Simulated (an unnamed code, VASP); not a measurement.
# What r²SCAN cost for K3LiCl4

The system is a crystal of composition K3LiCl4. A relaxation of cell and atoms at the r²SCAN+rVV10 level (8 atoms, 4×4×4 k mesh) took 79 s in the unnamed code, on 4 threads of an Arm Neoverse V1.

Starting cell: 8 atoms, space group I-42m, edges of 6.779 Å, angles of 113.6°, 113.6° and 101.5°, 29.55 Å³ per atom. Relaxation of cell and atoms, run with the unnamed code. Further output: fields on a grid. Settings: plane waves to 500 eV with PAW; a 4×4×4 k mesh; no spin polarisation. r²SCAN+rVV10 took 79 s on 4 threads of an Arm Neoverse V1. Result: relaxed volume 28.36 Å³/atom, gap 5.33 eV.

Another cell: 8 atoms, space group Fmm2, edges of 7.364, 7.358 and 6.174 Å, angles of 115°, 115.1° and 106.9°, 28.17 Å³ per atom. Single point with forces and stress, run with VASP 6.6.1. Settings: plane waves to 750 eV with PAW (Cl, K_sv, Li_sv); a 4×4×4 k mesh; no spin polarisation; PBEsol. Result: gap 5.04 eV, pressure 0.1 GPa.

The r²SCAN+rVV10 run was launched with `dft run input.yaml --threads 4 --pin off --max-ram 4608MiB --backend cpu --events-out ev --progress --plain --runs-dir out`.

Times are wall-clock times, each measured once on a host shared with other jobs, which makes it rough. The unnamed code was a development build of December 2026, and later builds may differ in speed. Gaps are read on the k mesh, which can miss the band edges. The results hold for the settings shown, and need not be converged.
